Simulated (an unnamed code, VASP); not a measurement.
# Timings for C24H4: PBE, HSE06

The system is a slab of composition C24H4. A run at the HSE06 level (28 atoms, 4×2×1 k mesh) took 25 min in VASP, on one NVIDIA H100 GPU and 4 MPI ranks on an AMD EPYC 7R13 (Zen 3).

Cell: 28 atoms, edges of 2.522, 5.045 and 24.825 Å, angles of 90°. Single points with forces and stress, run with VASP 6.6.1. Settings: plane waves to 520 eV with PAW (C, H); no spin polarisation.
- PBE (8×4×1 mesh): 8.4 min with 1 MPI rank on an AMD EPYC (Zen 5); gap 3.06 eV, largest force 0.027 eV/Å
- HSE06 (4×2×1 mesh; PRECFOCK = Fast): 25 min on one NVIDIA H100 GPU and 4 MPI ranks on an AMD EPYC 7R13 (Zen 3); gap 3.68 eV, largest force 0.228 eV/Å

No ratio is drawn from the two times, since the runs differ in hardware and settings. The time of HSE06 includes a first step with PBE, which took 5.6 min. A busy host probably lengthened the run of HSE06.

The starting cell is the same as above. Relaxation of the atoms, run with the unnamed code. Settings: plane waves to 500 eV with PAW; an 8×4×1 k mesh; no spin polarisation; r²SCAN. Result: gap 3.51 eV.

Each step of the HSE06 run was launched with `mpirun -np 4 vasp_std > vasp.out`.

Each time is the wall time of a single run on a shared host, where other jobs can slow it. Other jobs may have used the GPU too. The unnamed code was a development build of December 2026. Gaps lie between the cell's highest filled and lowest empty level on the k mesh. The results hold for the settings shown, and need not be converged.
